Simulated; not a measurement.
# The cost of calculations on SnSi2NH3

SnSi2NH3 has 7 atoms, and is taken here as neutral and with spin multiplicity 1. A run at the r²SCAN-D4/def2-SVP level (91 basis functions) needed 1.7 s, on 1 thread of an Intel Xeon 6975P-C (Granite Rapids). Every run below took under ten seconds.

Neighbour distances: Sn–Si 2.81 to 3.11 Å, Si–N 1.62 to 1.72 Å, Si–H 1.49 Å. No bond of normal length joins SnSi2NH, H and H, which come within 2.20 Å. Single points, computed with an electronic-structure code. Each one ran with 1 thread of an Intel Xeon 6975P-C (Granite Rapids).

| Method | Basis | Energy (hartree) | HOMO–LUMO gap (eV) | Wall time | Notes |
| --- | --- | --- | --- | --- | --- |
| r²SCAN-D4 | def2-SVP (91 functions) | −849.46651 | 1.41 | 1.7 s | no search from other starts; core potential |
| HF | STO-3G (53 functions) | −6589.67623 | – | 0.68 s |  |

No cost ratio is given, since the runs differ in settings.

The r²SCAN-D4/def2-SVP run was launched with `dft run input.yaml --threads 1 --pin off --max-ram 2610MiB --events-out events.jsonl --progress --plain --runs-dir runs`.

Times are wall-clock times, each measured once on a host shared with other jobs, which makes it rough. The program was a development build of December 2026, and later builds may differ in speed. Unless noted, its times include a search for a lower state from other starts. The results hold for the settings shown, and need not be converged.
